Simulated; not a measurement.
SiNH3BrF at 10 levels of theory: results, times and hardware

SiNH3BrF (SMILES N[SiH](F)Br) has 7 atoms, and is taken here as neutral and with spin multiplicity 1. A run at the CCSD(T)/def2-QZVPP level (363 basis functions) took 13 s, on one NVIDIA H100 GPU and 2 threads of an AMD EPYC 7R13 (Zen 3). Every run below took under a minute.

Neighbour distances include: Si–Br 2.21 Å, Si–F 1.59 Å, Si–N 1.69 Å, Si–H 1.47 Å. Single points, computed with an electronic-structure code.

Method      Basis                       Energy (hartree)  Correlation energy (hartree)  HOMO–LUMO gap (eV)  Dipole (D)  Wall time  Hardware                                            Notes
BLYP-D4     def2-TZVPP (194 functions)  −3020.28807       –                             6.41                –           1.9 s      2 threads, AMD EPYC 7R13 (Zen 3)
revPBE-D4   def2-TZVPP (194 functions)  −3019.95715       –                             6.52                –           2.0 s      2 threads, AMD EPYC 7R13 (Zen 3)
B97M-V      def2-TZVPP (194 functions)  −3019.70080       –                             7.18                –           6.5 s      2 threads, AMD EPYC 7R13 (Zen 3)
r²SCAN-D4   def2-TZVPP (194 functions)  −3020.17396       –                             7.24                2.53        3.7 s      2 threads, AMD EPYC 7R13 (Zen 3)                    also forces
HSE06-D4    def2-TZVPP (194 functions)  −3019.69937       –                             8.03                –           3.2 s      2 threads, AMD EPYC 7R13 (Zen 3)
PBE0-D4     def2-TZVPP (194 functions)  −3019.70859       –                             8.81                –           3.3 s      2 threads, AMD EPYC 7R13 (Zen 3)
r²SCANh-D4  def2-TZVPP (194 functions)  −3020.16400       –                             8.09                –           4.7 s      2 threads, AMD EPYC 7R13 (Zen 3)
B2PLYP      def2-TZVPP (194 functions)  −3019.68736       –                             –                   –           4.7 s      2 threads, AMD EPYC 7R13 (Zen 3)                    16 frozen orbitals
RPA@PBE     def2-TZVPP (194 functions)  −3018.49643       −1.32159                      –                   –           3.9 s      2 threads, AMD EPYC 7R13 (Zen 3)                    16 frozen orbitals
CCSD(T)     def2-TZVPP (194 functions)  −3018.13455       −0.90590                      –                   –           2.3 s      1 × NVIDIA H100 + 2 threads, AMD EPYC 7R13 (Zen 3)  16 frozen orbitals
CCSD(T)     def2-QZVPP (363 functions)  −3018.54906       −1.25379                      –                   –           13 s       1 × NVIDIA H100 + 2 threads, AMD EPYC 7R13 (Zen 3)  16 frozen orbitals

With matching settings and hardware, HSE06-D4/def2-TZVPP took about 1.7 times as long as BLYP-D4/def2-TZVPP, B2PLYP/def2-TZVPP about 2.5 times and RPA@PBE/def2-TZVPP about 2.1 times. No ratio to BLYP-D4/def2-TZVPP is drawn for some of the others, because of different hardware or settings or possibly different loads on the hosts.

The CCSD(T)/def2-QZVPP run was launched with:
    dft run in.yaml --threads 2 --pin off --events-out ev --progress --plain --max-ram 22528MiB --backend cuda --devices 0, --max-vram 18GiB

Times are wall-clock times, each measured once on a host shared with other jobs, which makes it rough. Other jobs may have used the GPU too. The times of the program are those of a development build of December 2026. Unless noted, its times include a search for a lower state from other starts. The results hold for the settings shown, and need not be converged.
